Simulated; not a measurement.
# The cost of calculations on CCuP

CCuP (SMILES [C-]#[P+][Cu]) has 3 atoms, and is taken here as neutral and with spin multiplicity 1. A run at the r²SCAN-D4/def2-SVP level (63 basis functions) finished in 1.6 s, on 1 thread of an AMD EPYC 7R43 (Zen 3). Every run below took under ten seconds.

Neighbour distances: Cu–P 2.18 Å, C–P 1.57 Å. Single points, run with an electronic-structure code. Each one ran with 1 thread of an AMD EPYC 7R43 (Zen 3).
- r²SCAN-D4 (def2-SVP, 63 functions; no search from other starts): 1.6 s; energy −2019.39942 hartree
- HF (STO-3G, 32 functions): 1.1 s; energy −1994.45090 hartree

No ratio is drawn from the two times, since the runs differ in settings.

The r²SCAN-D4/def2-SVP run was launched with `dft run input.yaml --threads 1 --pin off --max-ram 2610MiB --events-out events.jsonl --progress --plain --runs-dir runs`.

Times are wall-clock times, each measured once on a host shared with other jobs, which makes it rough. The program was a development build of December 2026, and later builds may differ in speed. Unless noted, its times include a search for a lower state from other starts. The results hold for the settings shown, and need not be converged.
